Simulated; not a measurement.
# Timings for Pd3H5: PBE, CCSD(T) and more

Pd3H5 has 8 atoms, and is taken here as neutral and with spin multiplicity 2. A run at the CCSD(T)/def2-SVP level (118 basis functions) took 7.5 min, on 2 threads of an Arm Neoverse V2, building on an earlier run.

Neighbour distances: Pd–Pd 2.69 to 2.72 Å, Pd–H 1.68 to 1.74 Å. Single points, run with an electronic-structure code. Settings: unrestricted; no search from other starts; core potential; started from an earlier run. Hardware for each run: 2 threads of an Arm Neoverse V2.

| Method | Basis | Energy (hartree) | Correlation energy (hartree) | Dipole (D) | Wall time | Notes |
| --- | --- | --- | --- | --- | --- | --- |
| PBE-D4 | def2-TZVP (150 functions) | −386.81200 | – | 1.89 | 7.0 s | also forces |
| B97M-V | def2-TZVP (150 functions) | −386.68736 | – | – | 29 s |  |
| r²SCAN-D4 | def2-TZVP (150 functions) | −386.87616 | – | – | 13 s |  |
| HF | def2-TZVP (150 functions) | −383.93431 | – | – | 11 s |  |
| PBE0-D4 | def2-TZVP (150 functions) | −386.68405 | – | – | 9.5 s |  |
| r²SCANh-D4 | def2-TZVP (150 functions) | −386.80312 | – | – | 16 s |  |
| ωB97M-V | def2-TZVP (150 functions) | −386.43546 | – | – | 49 s |  |
| PBE-QIDH | def2-TZVP (150 functions) | −386.26524 | – | – | 20 s | no frozen orbitals |
| MP2 | def2-TZVP (150 functions) | −385.48093 | −1.54661 | – | 7.5 s | no frozen orbitals |
| RPA@PBE | def2-TZVP (150 functions) | −386.00060 | −2.22214 | – | 13 s | no frozen orbitals |
| CCSD(T) | def2-SVP (118 functions) | −385.06344 | −1.22344 | – | 7.5 min | no frozen orbitals |

No ratio to PBE-D4/def2-TZVP is drawn for the higher levels, since the runs differ in settings. ⟨S²⟩ of the unrestricted determinant reaches 1.66, against 0.75 for a pure spin state. The T1 diagnostic reaches 0.054, so coupled cluster is less dependable here than usual.

The CCSD(T)/def2-SVP run was launched with `dft run in.yaml --threads 2 --pin off --events-out ev --progress --plain --max-ram 4352MiB`.

Each time is the wall time of a single run on a host shared with other jobs, which makes it rough. The program was a development build of December 2026, and later builds may differ in speed. The results hold for the settings shown, and need not be converged.
